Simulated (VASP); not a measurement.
# RaPtSb at 3 levels of theory: results, times and hardware

The system is a crystal of composition RaPtSb. A run at the HSE06 level (3 atoms, 6×6×4 k mesh) finished in 37 min in VASP, with 4 MPI ranks on an AMD EPYC 7R13 (Zen 3).

Cell: 3 atoms, space group P-6m2, edges of 4.624, 4.624 and 5.152 Å, angles of 90°, 90° and 120°, 31.81 Å³ per atom. Single points with forces and stress, computed with VASP 6.6.1. Settings: no spin polarisation.

| Method | Basis | k mesh | Gap (eV) | Pressure (GPa) | Wall time | Hardware | Notes |
| --- | --- | --- | --- | --- | --- | --- | --- |
| PBE | PAW (Pt, Ra_sv, Sb), 500 eV | 8×8×8 | none | 0.0 | 2.6 min | 1 MPI rank, Intel Xeon Platinum 8259CL (Cascade Lake) | also fields on a grid |
| r²SCAN | PAW (Pt, Ra_sv, Sb), 550 eV | 8×8×8 | none | −0.9 | 5.5 min | 1 MPI rank, Intel Xeon Platinum 8481C (Sapphire Rapids) |  |
| HSE06 | PAW (Pt, Ra_sv, Sb), 400 eV | 6×6×4 | none | −1.6 | 37 min | 4 MPI ranks, AMD EPYC 7R13 (Zen 3) | also fields on a grid |

No ratio to PBE is drawn for r²SCAN or HSE06, since the runs differ in hardware and settings. The times of r²SCAN and HSE06 include a first step with PBE, which took 78 s and 26 s.

Each step of the HSE06 run was launched with `mpirun -np 4 vasp_std > vasp.out`.

Each time is the wall time of a single run on a host shared with other jobs, which makes it rough. The results hold for the settings shown, and need not be converged.
